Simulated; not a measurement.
# The cost of calculations on SiNH6

SiNH6 has 8 atoms, and is taken here as neutral and with spin multiplicity 2. A geometry optimisation at the BHLYP-D4/def2-SVP level (62 basis functions) needed 15 s, on 1 thread of an Arm Neoverse V2.

Neighbour distances at the start: Si–H 1.48 to 1.50 Å, N–H 1.01 to 1.03 Å. No bond of normal length joins SiH3 and NH3, which come within 2.67 Å. Geometry optimisation, run with an electronic-structure code. Settings: def2-SVP (62 functions); unrestricted. BHLYP-D4 took 15 s on 1 thread of an Arm Neoverse V2. Result: energy −347.61493 hartree, dipole 3.60 D.

Neighbour distances at the start: Si–H 1.49 to 1.53 Å, N–H 1.02 to 1.03 Å. No bond of normal length joins SiH3 and NH3, which come within 2.38 Å. Geometry optimisation, computed with an electronic-structure code. Settings: def2-SVP (62 functions); unrestricted. r²SCAN-D4 took 31 s on 2 threads of an Arm Neoverse V1. Result: energy −347.58916 hartree, dipole 4.29 D.

The BHLYP-D4 run was launched with `dft run input.yaml --threads 1 --pin off --max-ram 2048MiB --backend cpu --events-out ev --progress --plain --runs-dir out`.

Each time is the wall time of a single run on a host shared with other jobs, which makes it rough. The program was a development build of December 2026, and later builds may differ in speed. Unless noted, its times include a search for a lower state from other starts. Results belong to these settings; their convergence is not shown here.
